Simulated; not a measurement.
# How long does CCSD(T) take for C4H3BF2O2?

C4H3BF2O2 (SMILES FB(F)Oc1ccco1) has 12 atoms, and is taken here as neutral and with spin multiplicity 1. A run at the CCSD(T)/def2-SVP level (141 basis functions) finished in 30 s, on 4 threads of an Arm Neoverse V2. Every run below took under a minute.

Neighbour distances include: C–O 1.34 to 1.36 Å, B–F 1.31 to 1.32 Å, B–O 1.35 Å, C–C 1.36 to 1.43 Å. Single points, run with an electronic-structure code. Each one ran with 4 threads of an Arm Neoverse V2.

| Method | Basis | Energy (hartree) | Correlation energy (hartree) | HOMO–LUMO gap (eV) | Dipole (D) | Wall time | Notes |
| --- | --- | --- | --- | --- | --- | --- | --- |
| PBE0 | def2-SVPD (216 functions) | −528.43098 | – | 6.57 | 1.82 | 4.8 s | also forces |
| MP2 | def2-TZVPP (321 functions) | −528.53882 | −1.66402 | – | – | 7.8 s | 9 frozen orbitals |
| CCSD(T) | def2-SVP (141 functions) | −527.63120 | −1.38671 | – | – | 30 s | 9 frozen orbitals |

No ratio to PBE0/def2-SVPD is drawn for MP2/def2-TZVPP or CCSD(T)/def2-SVP, since the runs differ in settings.

Another geometry was used too. Neighbour distances include: C–O 1.34 to 1.36 Å, B–F 1.32 to 1.33 Å, B–O 1.32 Å, C–C 1.36 to 1.42 Å. Single point, computed with an electronic-structure code. Settings: def2-SVP (141 functions); no search from other starts. r²SCAN-D4 took 1.6 s on 4 threads of an Arm Neoverse V2. Result: energy −528.69880 hartree.

The CCSD(T)/def2-SVP run was launched with `dft run input.yaml --threads 4 --pin off --max-ram 7830MiB --events-out events.jsonl --progress --plain --runs-dir runs`.

Each time is the wall time of a single run on a host shared with other jobs, which makes it rough. The program was a development build of December 2026, and later builds may differ in speed. Unless noted, its times include a search for a lower state from other starts. Results belong to these settings; their convergence is not shown here.
